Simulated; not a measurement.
# C2H6MgO at 2 levels of theory: results, times and hardware

C2H6MgO (SMILES C[CH2][Mg][OH]) has 10 atoms, and is taken here as neutral and with spin multiplicity 3, which need not be its ground state. A run at the PBE0/def2-TZVPD level (203 basis functions) finished in 12 s, on 2 threads of an Arm Neoverse V1. Every run below took under a minute.

Neighbour distances include: Mg–O 1.77 Å, Mg–C 2.10 Å, C–C 1.53 Å, O–H 0.95 Å. Single point, computed with an electronic-structure code. Settings: def2-TZVPD (203 functions); unrestricted. PBE0 took 12 s on 2 threads of an Arm Neoverse V1. Result: energy −354.77676 hartree.

Another geometry was used too. Neighbour distances include: Mg–O 1.70 Å, Mg–C 2.09 Å, C–C 1.51 Å, O–H 0.95 Å. Single point, computed with an electronic-structure code. Settings: def2-SVP (90 functions); unrestricted; no search from other starts. r²SCAN-D4 took 2.6 s on 2 threads of an Arm Neoverse V1. Result: energy −354.72099 hartree.

The PBE0/def2-TZVPD run was launched with `dft run input.yaml --threads 2 --pin off --max-ram 5220MiB --events-out events.jsonl --progress --plain --runs-dir runs`.

Times are wall-clock times, each measured once on a shared host, where other jobs can slow it. The times of the program are those of a development build of December 2026. Unless noted, its times include a search for a lower state from other starts. The results hold for the settings shown, and need not be converged.
